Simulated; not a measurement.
# Timings for SiN2F: r²SCAN, CCSD(T) and more

SiN2F (SMILES F[Si]1=N[N-]1) has 4 atoms, and is taken here with a charge of −1 and with spin multiplicity 1. A run at the CCSD(T)/def2-TZVPPD level (162 basis functions) took 12 s, on 2 threads of an Intel Xeon 6975P-C (Granite Rapids). Every run below took under a minute.

Neighbour distances: Si–F 1.75 Å, Si–N 1.91 Å, N–N 1.23 Å. Single points, run with an electronic-structure code. Hardware for each run: 2 threads of an Intel Xeon 6975P-C (Granite Rapids).
- PBE0 (def2-TZVPD, 157 functions; also forces): 1.4 s; energy −498.64214 hartree, HOMO–LUMO gap 4.03 eV
- CCSD(T) (def2-TZVPPD, 162 functions; 8 frozen orbitals): 12 s; energy −498.18932 hartree, correlation energy −0.81486 hartree

No cost ratio is given, since the runs differ in settings. The highest filled level lies above zero in at least one run, where the extra charge is then held only by the finite basis.

Another geometry was used too. Neighbour distances: Si–F 1.80 Å, Si–N 1.83 Å, N–N 1.24 Å. Single point, computed with an electronic-structure code. Settings: def2-SVPD (87 functions); no search from other starts. r²SCAN-D4 took 0.56 s on 2 threads of an Intel Xeon 6975P-C (Granite Rapids). Result: energy −498.51084 hartree, HOMO–LUMO gap 2.11 eV.

The highest filled level lies above zero in at least one run, where the extra charge is then held only by the finite basis.

The CCSD(T)/def2-TZVPPD run was launched with `dft run input.yaml --threads 2 --pin off --max-ram 4350MiB --events-out events.jsonl --progress --plain --runs-dir runs`.

Each time is the wall time of a single run on a host shared with other jobs, which makes it rough. The program was a development build of December 2026, and later builds may differ in speed. Unless noted, its times include a search for a lower state from other starts. The results hold for the settings shown, and need not be converged.
